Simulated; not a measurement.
# AlBSiH2 at 4 levels of theory: results, times and hardware

AlBSiH2 (SMILES [BH]1[AlH][Si]1) has 5 atoms, and is taken here as neutral and with spin multiplicity 3, which need not be its ground state. A run at the CCSD(T)/def2-TZVPP level (143 basis functions) finished in 51 s, on 1 thread of an Arm Neoverse V1.

Neighbour distances include: Al–Si 2.39 Å, B–Si 2.00 Å, Al–B 2.05 Å, Al–H 1.63 Å. Single points, computed with an electronic-structure code. Settings: unrestricted. Each run used 1 thread of an Arm Neoverse V1.

| Method | Basis | Energy (hartree) | Wall time | Notes |
| --- | --- | --- | --- | --- |
| r²SCAN-D4 | def2-SVP (60 functions) | −557.57942 | 6.9 s | no search from other starts |
| HF | STO-3G (25 functions) | −549.94261 | 0.24 s |  |

No cost ratio is given, since the runs differ in settings.

Another geometry was used too. Neighbour distances include: Al–Si 2.41 Å, B–Si 1.97 Å, Al–B 2.11 Å, Al–H 1.59 Å. Single point, run with an electronic-structure code. Settings: def2-TZVPP (143 functions); unrestricted. CCSD(T) (11 frozen orbitals) took 51 s on 1 thread of an Arm Neoverse V1. Result: energy −556.90360 hartree, correlation energy −0.30673 hartree.

Another geometry was used too. Neighbour distances include: Al–Si 2.28 Å, B–Si 1.83 Å, Al–B 2.21 Å, Al–H 1.59 Å. Single point, run with an electronic-structure code. Settings: def2-TZVPD (141 functions); unrestricted. PBE0 took 8.7 s on 1 thread of an Arm Neoverse V1. Result: energy −557.58250 hartree.

The CCSD(T)/def2-TZVPP run was launched with `dft run input.yaml --threads 1 --pin off --max-ram 2610MiB --events-out events.jsonl --progress --plain --runs-dir runs`.

Times are wall-clock times, each measured once on a shared host, where other jobs can slow it. The times of the program are those of a development build of December 2026. Unless noted, its times include a search for a lower state from other starts. The results hold for the settings shown, and need not be converged.
